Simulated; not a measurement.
What PBE and PBE0 cost for C3H9Sn

C3H9Sn has 13 atoms, and is taken here with a charge of −1 and with spin multiplicity 3, which need not be its ground state. A run at the PBE0-D4/def2-TZVPD level (248 basis functions) needed 21 s, on 4 threads of an Arm Neoverse V1. Every run below took under a minute.

Neighbour distances: Sn–C 2.25 Å, C–H 1.10 Å. Single points, computed with an electronic-structure code. Settings: def2-TZVPD (248 functions); unrestricted; no search from other starts; core potential. Each one ran with 4 threads of an Arm Neoverse V1.

Method     Energy (hartree)  Wall time  Notes
PBE-D4     −333.83046        12 s       started from an earlier run
r²SCAN-D4  −333.99953        30 s       started from an earlier run
PBE0-D4    −333.85601        21 s

No ratio to PBE-D4 is drawn for r²SCAN-D4 or PBE0-D4, because of different settings or a start from an earlier run. The highest filled level lies above zero in at least one run, where the extra charge is then held only by the finite basis.

The PBE0-D4 run was launched with:
    dft run in.yaml --threads 4 --pin off --events-out ev --progress --plain --max-ram 3916MiB

Each time is the wall time of a single run on a shared host, where other jobs can slow it. The program was a development build of December 2026, and later builds may differ in speed. The results hold for the settings shown, and need not be converged.
